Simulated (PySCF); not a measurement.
# The cost of calculations on C7H15F

C7H15F (SMILES CC(C)C(C)(C)CF) has 23 atoms, and is taken here as neutral and with spin multiplicity 1. An NMR calculation at the PBE0/pcSseg-1 level (211 basis functions) took 42 s in PySCF, on 1 thread of an Arm Neoverse V1. Every run below took under five minutes.

Neighbour distances: C–F 1.38 Å, C–C 1.53 to 1.55 Å, C–H 1.10 to 1.11 Å. NMR calculations, run with PySCF 2.14.0 (with in-house routines). Settings: pcSseg-1 (211 functions); density fitting. Each one ran with 1 thread of an Arm Neoverse V1.

| Method | Mean C shielding (ppm) | Mean H shielding (ppm) | HOMO–LUMO gap (eV) | Wall time | Notes |
| --- | --- | --- | --- | --- | --- |
| KT2 | 147.8 | 29.82 | 7.58 | 60 s |  |
| PBE0 | 150.0 | 29.92 | 10.02 | 42 s | continuum solvent, tetrahydrofuran |

No cost ratio is given, since the runs differ in settings.

Times are wall-clock times, each measured once on a host shared with other jobs, which makes it rough. The results hold for the settings shown, and need not be converged.
